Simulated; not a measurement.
# The cost of calculations on YZr7O15

The system is a supercell of composition YZr7O15 with a charge of −1 per cell. A run at the HSE06 level (23 atoms, 1×1×1 shifted k mesh) finished in 14 s, on 8 threads of an AMD EPYC 7R43 (Zen 3), building on an earlier run. Every run below took under a minute.

Cell: 23 atoms, edges of 7.358 Å, angles of 121°, 121° and 88.2°, 12.05 Å³ per atom. Single points with forces, computed with an electronic-structure code. Settings: a 1×1×1 shifted k mesh; no spin polarisation. Each run used 8 threads of an AMD EPYC 7R43 (Zen 3).
- PBE (plane waves to 550 eV with PAW (an earlier set)): 2.7 s; gap 1.20 eV, largest force 0.037 eV/Å
- r²SCAN (plane waves to 500 eV with PAW (an earlier set)): 3.3 s; gap 1.45 eV, largest force 0.092 eV/Å
- HSE06 (plane waves to 420 eV with PAW (an earlier set); started from an earlier run; also populations and analysis of states): 14 s; gap 2.15 eV, largest force 0.197 eV/Å

No ratio to PBE is drawn for r²SCAN or HSE06, since the runs differ in settings.

The HSE06 run was launched with `dft run input.yaml --threads 8 --pin off --max-ram 18841MiB --backend cpu --events-out ev --progress --plain --runs-dir out`.

Times are wall-clock times, each measured once on a shared host, where other jobs can slow it. The times of the program are those of a development build of December 2026. Gaps lie between the cell's highest filled and lowest empty level on the k mesh. The 1×1×1 mesh is coarse, and a denser one would cost more. Results belong to these settings; their convergence is not shown here.
